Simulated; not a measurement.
# The cost of calculations on C5H3F2NS

C5H3F2NS (SMILES NC(=S)C#CC=C(F)F) has 12 atoms, and is taken here as neutral and with spin multiplicity 1. A run at the CCSD(T)/def2-SVP level (145 basis functions) finished in 44 s, on 4 threads of an Arm Neoverse V1. Every run below took under a minute.

Neighbour distances include: C–S 1.66 Å, C–F 1.31 Å, C–N 1.35 Å, C–C 1.23 to 1.42 Å. Single points, computed with an electronic-structure code. Hardware for each run: 4 threads of an Arm Neoverse V1.

| Method | Basis | Energy (hartree) | Correlation energy (hartree) | Wall time | Notes |
| --- | --- | --- | --- | --- | --- |
| MP2 | def2-TZVPP (332 functions) | −843.67147 | −1.62951 | 13 s | 13 frozen orbitals |
| CCSD(T) | def2-SVP (145 functions) | −842.75271 | −1.37761 | 44 s | 13 frozen orbitals |

No ratio is drawn from the two times, since the runs differ in settings.

Another geometry was used too. Neighbour distances include: C–S 1.65 Å, C–F 1.32 Å, C–N 1.35 Å, C–C 1.21 to 1.41 Å. Single point, computed with an electronic-structure code. Settings: def2-SVP (145 functions); no search from other starts. r²SCAN-D4 took 1.9 s on 4 threads of an Arm Neoverse V1. Result: energy −844.17305 hartree.

The CCSD(T)/def2-SVP run was launched with `dft run input.yaml --threads 4 --pin off --max-ram 7830MiB --events-out events.jsonl --progress --plain --runs-dir runs`.

Times are wall-clock times, each measured once on a shared host, where other jobs can slow it. The program was a development build of December 2026, and later builds may differ in speed. Unless noted, its times include a search for a lower state from other starts. Results belong to these settings; their convergence is not shown here.
